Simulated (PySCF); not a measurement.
Si4N6H10: results and run times by method

Si4N6H10 has 20 atoms, and is taken here as neutral and with spin multiplicity 1. An NMR calculation at the PBE0/pcSseg-1 level (248 basis functions) needed 48 s in PySCF, on 2 threads of an AMD EPYC 7R43 (Zen 3). Every run below took under a minute.

Neighbour distances: Si–N 1.75 to 1.77 Å, Si–H 1.49 Å, N–H 1.02 Å. NMR calculations, run with PySCF 2.14.0 (with in-house routines). Settings: pcSseg-1 (248 functions); density fitting. Each one ran with 2 threads of an AMD EPYC 7R43 (Zen 3).

Method   Mean H shielding (ppm)  HOMO–LUMO gap (eV)  Wall time  Notes
PBE0     28.77                   7.59                48 s       also field gradients and fields on a grid
ωB97X-D  29.00                   11.34               39 s

No ratio is drawn from the two times, since the runs differ in settings.

Times are wall-clock times, each measured once on a shared host, where other jobs can slow it. Results belong to these settings; their convergence is not shown here.
